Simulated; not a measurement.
# What PBEsol and HSE06 cost for Ti7SnO16

The system is a periodic cell of composition Ti7SnO16. A run at the HSE06 level (72 atoms, 1×1×1 k mesh) took 4.1 min, on 7 threads of an Arm Neoverse V2. Every run below took under five minutes.

Starting cell: 72 atoms, space group P1, edges of 9.225, 9.225 and 8.915 Å, angles of 90°, 10.54 Å³ per atom. Relaxation of the atoms and part of the cell, computed with an electronic-structure code. Further output: populations. Settings: plane waves to 420 eV with PAW; a 1×1×1 shifted k mesh; no spin polarisation. PBEsol took 68 s on 7 threads of an Arm Neoverse V2. Result: relaxed volume 10.57 Å³/atom, gap 2.66 eV.

Another cell: 72 atoms, space group P1, edges of 9.250, 9.257 and 8.891 Å, angles of 90°, 10.57 Å³ per atom. Single point with forces, populations and analysis of states, computed with an electronic-structure code. Settings: plane waves to 420 eV with PAW; a 1×1×1 k mesh; no spin polarisation. HSE06 took 4.1 min on 7 threads of an Arm Neoverse V2. Result: gap 3.52 eV, largest force 0.346 eV/Å.

Each time is the wall time of a single run on a shared host, where other jobs can slow it. The times of the program are those of a development build of December 2026. Gaps are read on the k mesh, which can miss the band edges. The 1×1×1 mesh is coarse, and a denser one would cost more. The results hold for the settings shown, and need not be converged.
